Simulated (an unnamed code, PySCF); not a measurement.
# The cost of calculations on C5H11B

C5H11B (SMILES BC1CCCC1) has 17 atoms, and is taken here as neutral and with spin multiplicity 1. A run at the CCSD(T)/def2-SVP level (139 basis functions) took 15 s in the unnamed code, on 4 threads of an Arm Neoverse V2.

Neighbour distances: C–C 1.53 to 1.54 Å, B–C 1.57 Å, C–H 1.09 to 1.10 Å, B–H 1.17 Å. NMR calculations with field gradients, run with PySCF 2.14.0 (with in-house routines). Settings: pcSseg-1 (157 functions); density fitting. Hardware for each run: 1 thread of an Arm Neoverse V2.

| Method | Mean C shielding (ppm) | Mean H shielding (ppm) | HOMO–LUMO gap (eV) | Notes |
| --- | --- | --- | --- | --- |
| LDA | 146.2 | 28.14 | 4.62 | also fields on a grid |
| CAM-B3LYP | 150.8 | 28.95 | 9.75 |  |

Another geometry was used too. Neighbour distances: C–C 1.52 to 1.55 Å, B–C 1.55 Å, C–H 1.10 to 1.12 Å, B–H 1.21 Å. Single points, computed with the unnamed code. Each run used 4 threads of an Arm Neoverse V2.

| Method | Basis | Energy (hartree) | Correlation energy (hartree) | Wall time | Notes |
| --- | --- | --- | --- | --- | --- |
| MP2 | def2-TZVPP (340 functions) | −221.44292 | −0.96057 | 5.4 s | 6 frozen orbitals |
| CCSD(T) | def2-SVP (139 functions) | −221.13910 | −0.89207 | 15 s | 6 frozen orbitals |

No cost ratio is given, since the runs differ in settings.

Neighbour distances: C–C 1.53 to 1.54 Å, B–C 1.57 Å, C–H 1.09 to 1.10 Å, B–H 1.17 Å. Single point, computed with the unnamed code. Settings: def2-SVP (139 functions); no search from other starts. r²SCAN-D4 took 1.4 s on 4 threads of an Arm Neoverse V2. Result: energy −221.66567 hartree.

The CCSD(T)/def2-SVP run was launched with `dft run input.yaml --threads 4 --pin off --max-ram 7830MiB --events-out events.jsonl --progress --plain --runs-dir runs`.

Each time is the wall time of a single run on a shared host, where other jobs can slow it. The times of the unnamed code are those of a development build of December 2026. Unless noted, its times include a search for a lower state from other starts. The results hold for the settings shown, and need not be converged.
